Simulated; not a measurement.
# LiGeO3 at 4 levels of theory: results, times and hardware

LiGeO3 has 5 atoms, and is taken here with a charge of −1 and with spin multiplicity 1. A run at the CCSD(T)/def2-SVPD level (119 basis functions) took 23 s, on 2 threads of an Arm Neoverse V2.

Neighbour distances: Ge–O 1.76 to 2.04 Å, Li–Ge 2.40 Å, O–O 1.52 Å, Li–O 1.83 to 1.89 Å. Single points, computed with an electronic-structure code. Each one ran with 2 threads of an Arm Neoverse V2.
- PBE0 (def2-TZVPD, 191 functions; also forces): 6.3 s; energy −2309.84317 hartree, HOMO–LUMO gap 4.01 eV
- MP2 (def2-TZVPPD, 196 functions; 12 frozen orbitals): 5.1 s; energy −2308.54838 hartree, correlation energy −1.03740 hartree
- CCSD(T) (def2-SVPD, 119 functions; 12 frozen orbitals): 23 s; energy −2307.85678 hartree, correlation energy −0.88183 hartree

No ratio to PBE0/def2-TZVPD is drawn for MP2/def2-TZVPPD or CCSD(T)/def2-SVPD, since the runs differ in settings.

Another geometry was used too. Neighbour distances: Ge–O 1.68 to 2.14 Å, Li–Ge 2.50 Å, O–O 1.49 Å, Li–O 1.79 to 1.95 Å. Single point, run with an electronic-structure code. Settings: def2-SVPD (119 functions); no search from other starts. r²SCAN-D4 took 2.6 s on 2 threads of an Arm Neoverse V2. Result: energy −2309.71788 hartree.

The CCSD(T)/def2-SVPD run was launched with `dft run input.yaml --threads 2 --pin off --max-ram 4350MiB --events-out events.jsonl --progress --plain --runs-dir runs`.

Times are wall-clock times, each measured once on a shared host, where other jobs can slow it. The times of the program are those of a development build of December 2026. Unless noted, its times include a search for a lower state from other starts. The results hold for the settings shown, and need not be converged.
